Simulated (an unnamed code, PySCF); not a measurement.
# How long does CCSD(T) take for C4H10AlN?

C4H10AlN (SMILES [AlH2][N]1CCCC1) has 16 atoms, and is taken here as neutral and with spin multiplicity 1. A run at the CCSD(T)/def2-SVP level (138 basis functions) needed 5.4 s in the unnamed code, on 4 threads of an Intel Xeon 6975P-C (Granite Rapids).

Neighbour distances include: Al–N 1.80 Å, C–N 1.46 Å, C–C 1.55 to 1.56 Å, Al–H 1.60 Å. Single points, run with the unnamed code. Hardware for each run: 4 threads of an Intel Xeon 6975P-C (Granite Rapids).

| Method | Basis | Energy (hartree) | Correlation energy (hartree) | Wall time | Notes |
| --- | --- | --- | --- | --- | --- |
| MP2 | def2-TZVPP (337 functions) | −454.73024 | −0.97825 | 4.5 s | 10 frozen orbitals |
| CCSD(T) | def2-SVP (138 functions) | −454.33196 | −0.89456 | 5.4 s | 10 frozen orbitals |

No ratio is drawn from the two times, since the runs differ in settings.

Another geometry was used too. Neighbour distances include: Al–N 1.79 Å, C–N 1.46 Å, C–C 1.54 Å, Al–H 1.54 Å. NMR calculation with field gradients, a triplet excitation and fields on a grid, run with PySCF 2.14.0 (with in-house routines). Settings: pcSseg-1 (159 functions); density fitting; PBE0. Result: mean C shielding 147.5 ppm, mean H shielding 28.82 ppm, HOMO–LUMO gap 4.55 eV.

Neighbour distances include: Al–N 1.79 Å, C–N 1.46 Å, C–C 1.54 Å, Al–H 1.54 Å. Single point, computed with the unnamed code. Settings: def2-SVP (138 functions); no search from other starts. r²SCAN-D4 took 0.98 s on 4 threads of an Intel Xeon 6975P-C (Granite Rapids). Result: energy −455.22438 hartree.

The CCSD(T)/def2-SVP run was launched with `dft run input.yaml --threads 4 --pin off --max-ram 7830MiB --events-out events.jsonl --progress --plain --runs-dir runs`.

Times are wall-clock times, each measured once on a shared host, where other jobs can slow it. The unnamed code was a development build of December 2026, and later builds may differ in speed. Unless noted, its times include a search for a lower state from other starts. Results belong to these settings; their convergence is not shown here.
